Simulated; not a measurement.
What PBE and CCSD(T) cost for NaAlH2

NaAlH2 has 4 atoms, and is taken here as neutral and with spin multiplicity 3, which need not be its ground state. A run at the CCSD(T)/def2-QZVPP level (188 basis functions) needed 11 s, on 4 threads of an AMD EPYC 9B45 (Zen 5).

Neighbour distances: Na–Al 2.90 Å, Al–H 1.62 Å. Single points, run with an electronic-structure code.

Method    Basis                       Energy (hartree)  Correlation energy (hartree)  Dipole (D)  Wall time  Hardware                                            Notes
LDA       cc-pVDZ (46 functions)      −403.88956        –                             –           4.7 s      1 thread, Arm Neoverse V2                           unrestricted
PBE       cc-pVDZ (46 functions)      −405.56550        –                             –           12 s       1 thread, Arm Neoverse V2                           unrestricted
r²SCAN    cc-pVDZ (46 functions)      −405.76992        –                             9.03        9.5 s      1 thread, Arm Neoverse V2                           unrestricted; also forces
HF        cc-pVDZ (46 functions)      −404.86157        –                             –           0.79 s     1 thread, Arm Neoverse V2                           unrestricted
B3LYP     cc-pVDZ (46 functions)      −405.85920        –                             –           10 s       1 thread, Arm Neoverse V2                           unrestricted
PBE0      cc-pVDZ (46 functions)      −405.60791        –                             8.71        7.0 s      1 thread, Arm Neoverse V2                           unrestricted; also forces
ωB97M-V   cc-pVDZ (46 functions)      −405.76916        –                             8.78        20 s       1 thread, Arm Neoverse V2                           unrestricted; also forces
B2PLYP    cc-pVDZ (46 functions)      −405.57610        –                             –           7.0 s      1 thread, Arm Neoverse V2                           10 frozen orbitals; unrestricted
MP2       cc-pVDZ (46 functions)      −404.92697        −0.06541                      –           1.3 s      1 thread, Arm Neoverse V2                           6 frozen orbitals; unrestricted; also forces
RPA@PBE   cc-pVDZ (46 functions)      −405.01606        −0.17129                      –           21 s       1 thread, Arm Neoverse V2                           10 frozen orbitals; unrestricted
CCSD(T)   cc-pVDZ (46 functions)      −404.95573        −0.09416                      –           13 s       1 thread, Arm Neoverse V2                           no frozen orbitals; unrestricted
CCSD(T)   def2-TZVPP (102 functions)  −404.97155        −0.10164                      –           11 s       1 × NVIDIA H100 + 2 threads, AMD EPYC 7R13 (Zen 3)  10 frozen orbitals; unrestricted
CCSD(T)   def2-QZVPP (188 functions)  −404.99063        −0.10606                      –           11 s       4 threads, AMD EPYC 9B45 (Zen 5)                    10 frozen orbitals; unrestricted
CCSDT(Q)  cc-pVDZ (46 functions)      −404.95021        −0.08864                      –           11 s       1 thread, Arm Neoverse V2                           10 frozen orbitals; unrestricted
full CI   cc-pVDZ (46 functions)      −404.95020        –                             –           1.8 min    1 thread, Arm Neoverse V2                           10 frozen orbitals; restricted open-shell

No ratio to PBE/cc-pVDZ is drawn for the higher levels, because of different hardware or settings or searches for a lower state. A busy host probably lengthened the run of CCSD(T)/def2-TZVPP.

The CCSD(T)/def2-QZVPP run was launched with:
    dft run in.yaml --threads 4 --pin off --events-out ev --progress --plain --max-ram 9574MiB

Each time is the wall time of a single run on a shared host, where other jobs can slow it. Other jobs may have used the GPU too. The times of the program are those of a development build of December 2026. Unless noted, its times include a search for a lower state from other starts. The results hold for the settings shown, and need not be converged.
